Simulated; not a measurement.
# Timings for SiNH3OF2: PBE, CCSD(T) and more

SiNH3OF2 has 8 atoms, and is taken here as neutral and with spin multiplicity 1. A run at the CCSD(T)/def2-TZVPP level (208 basis functions) needed 76 s, on 4 threads of an Arm Neoverse V1. Every run below took under five minutes.

Neighbour distances: Si–F 1.59 Å, Si–O 1.51 Å, Si–N 1.92 Å, N–H 1.02 Å. The geometry need not be a minimum. Single points, computed with an electronic-structure code. Each one ran with 4 threads of an Arm Neoverse V1.

| Method | Basis | Energy (hartree) | Correlation energy (hartree) | HOMO–LUMO gap (eV) | Wall time | Notes |
| --- | --- | --- | --- | --- | --- | --- |
| BLYP-D4 | def2-TZVPP (208 functions) | −621.28576 | – | – | 1.4 s |  |
| PBE-D4 | def2-TZVPP (208 functions) | −620.83735 | – | – | 1.2 s |  |
| B97M-V | def2-TZVPP (208 functions) | −621.13860 | – | – | 4.8 s |  |
| r²SCAN-D4 | def2-TZVPP (208 functions) | −621.14883 | – | – | 2.4 s |  |
| HF | STO-3G (32 functions) | −610.96495 | – | – | 0.10 s |  |
| B3LYP-D4 | def2-TZVPP (208 functions) | −621.34733 | – | – | 1.9 s |  |
| PBE0-D4 | def2-TZVPP (208 functions) | −620.86402 | – | 6.96 | 1.9 s |  |
| ωB97M-V | def2-TZVPP (208 functions) | −621.21336 | – | – | 5.5 s |  |
| B2PLYP | def2-TZVPP (208 functions) | −621.01077 | – | – | 3.4 s | 9 frozen orbitals |
| MP2 | def2-QZVPP (388 functions) | −620.42500 | −1.16969 | – | 11 s | 9 frozen orbitals |
| RPA@PBE | def2-TZVPP (208 functions) | −620.79359 | −1.63006 | – | 4.2 s | 9 frozen orbitals |
| CCSD(T) | def2-TZVPP (208 functions) | −620.34906 | −1.11984 | – | 76 s | 9 frozen orbitals |

With matching settings and hardware, B2PLYP/def2-TZVPP took about 2.7 times as long as PBE-D4/def2-TZVPP, RPA@PBE/def2-TZVPP about 3.4 times and CCSD(T)/def2-TZVPP about 61 times. No ratio to PBE-D4/def2-TZVPP is drawn for MP2/def2-QZVPP, since the runs differ in settings.

The CCSD(T)/def2-TZVPP run was launched with `dft run in.yaml --threads 4 --pin off --events-out ev --progress --plain --max-ram 9574MiB`.

Each time is the wall time of a single run on a shared host, where other jobs can slow it. The times of the program are those of a development build of December 2026. Unless noted, its times include a search for a lower state from other starts. The results hold for the settings shown, and need not be converged.
